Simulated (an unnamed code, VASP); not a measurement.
# FeSi at 2 levels of theory: results, times and hardware

The system is a crystal of composition FeSi. A run at the r²SCAN level (2 atoms, 14×14×14 k mesh) needed 4.7 min in VASP, with 1 MPI rank on an Intel Xeon 6975P-C (Granite Rapids).

Cell: 2 atoms, space group F-43m, edges of 3.660 Å, angles of 60°, 17.33 Å³ per atom. Single points with populations, run with VASP 6.6.1. Settings: plane waves to 520 eV with PAW (Fe, Si); a 14×14×14 k mesh; spin-polarised. Each run used 1 MPI rank on an Intel Xeon 6975P-C (Granite Rapids).
- PBE: 55 s; no gap, pressure 0.0 GPa, net moment 1.10 μB
- r²SCAN: 4.7 min; no gap, pressure 6.2 GPa, net moment 2.00 μB

No ratio is drawn from the two times, because of possibly different loads on the hosts. The time of r²SCAN includes a first step with PBE, which took 47 s. A busy host probably lengthened the runs of PBE and r²SCAN.

Starting cell: 2 atoms, space group F-43m, edges of 3.815 Å, angles of 60°, 19.63 Å³ per atom. Relaxation of cell and atoms, computed with the unnamed code. Settings: plane waves to 500 eV with PAW; a 12×12×12 k mesh; spin-polarised; r²SCAN. Result: relaxed volume 18.95 Å³/atom, no gap, net moment 2.29 μB.

Each step of the r²SCAN (VASP) run was launched with `mpirun -np 1 vasp_std > vasp.out`.

Times are wall-clock times, each measured once on a shared host, where other jobs can slow it. Results belong to these settings; their convergence is not shown here.
